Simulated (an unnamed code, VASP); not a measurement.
The cost of calculations on Ca6Mg10O16

The system is an interface cell of composition Ca6Mg10O16. A run at the HSE06 level (32 atoms, 4×4×1 k mesh) finished in 18 s in the unnamed code, on one NVIDIA H100 GPU and 4 threads of an AMD EPYC 7R13 (Zen 3).

Cell: 32 atoms, edges of 3.371, 3.371 and 34.146 Å, angles of 90°. Single points with forces, populations, fields on a grid and analysis of states, run with the unnamed code. Settings: a 4×4×1 k mesh; no spin polarisation. Each one ran with one NVIDIA H100 GPU and 4 threads of an AMD EPYC 7R13 (Zen 3).

Method  Basis        Gap (eV)  Largest force (eV/Å)  Wall time
r²SCAN  PAW, 500 eV  3.89      0.141                 3.5 s
HSE06   PAW, 420 eV  4.64      0.133                 18 s

No cost ratio is given, since the runs differ in settings.

Another structure of this composition: 32 atoms, edges of 3.371, 3.371 and 33.300 Å, angles of 90°. Single point with forces, stress and fields on a grid, run with VASP 6.6.1. Settings: plane waves to 520 eV with PAW (Ca_sv, Mg, O); a 6×6×1 k mesh; no spin polarisation. PBEsol result: gap 2.84 eV, largest force 5.003 eV/Å.

The forces show that the atoms are well away from equilibrium.

The HSE06 run was launched with:
    dft run in.yaml --threads 4 --pin off --max-ram 42750MiB --runs-dir r --events-out ev --progress --plain --backend cuda --devices 0, --max-vram 37GiB

Each time is the wall time of a single run on a host shared with other jobs, which makes it rough. Other jobs may have used the GPU too. The times of the unnamed code are those of a development build of December 2026. Gaps lie between the cell's highest filled and lowest empty level on the k mesh. Results belong to these settings; their convergence is not shown here.
